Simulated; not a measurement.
What r²SCAN and CCSD(T) cost for CH9B3N4

CH9B3N4 (SMILES CB1NBNB(N)N1) has 17 atoms, and is taken here as neutral and with spin multiplicity 1. A run at the CCSD(T)/def2-SVP level (157 basis functions) needed 2.6 min, on 2 threads of an Arm Neoverse N1.

Neighbour distances include: B–N 1.43 to 1.45 Å, B–C 1.59 Å, N–H 1.02 Å, C–H 1.11 Å. Single points, computed with an electronic-structure code. Each one ran with 2 threads of an Arm Neoverse N1.

Method   Basis                       Energy (hartree)  Correlation energy (hartree)  Wall time  Notes
MP2      def2-TZVPP (374 functions)  −336.70646        −1.29039                      33 s       8 frozen orbitals
CCSD(T)  def2-SVP (157 functions)    −336.18798        −1.14639                      2.6 min    8 frozen orbitals

No ratio is drawn from the two times, since the runs differ in settings.

Another geometry was used too. Neighbour distances include: B–N 1.41 to 1.43 Å, B–C 1.59 Å, N–H 1.00 to 1.01 Å, C–H 1.09 Å. Single point, computed with an electronic-structure code. Settings: def2-SVP (157 functions); no search from other starts. r²SCAN-D4 took 7.5 s on 2 threads of an Arm Neoverse N1. Result: energy −336.95483 hartree, HOMO–LUMO gap 6.23 eV.

The CCSD(T)/def2-SVP run was launched with:
    dft run input.yaml --threads 2 --pin off --max-ram 5220MiB --events-out events.jsonl --progress --plain --runs-dir runs

Times are wall-clock times, each measured once on a shared host, where other jobs can slow it. The times of the program are those of a development build of December 2026. Unless noted, its times include a search for a lower state from other starts. Results belong to these settings; their convergence is not shown here.
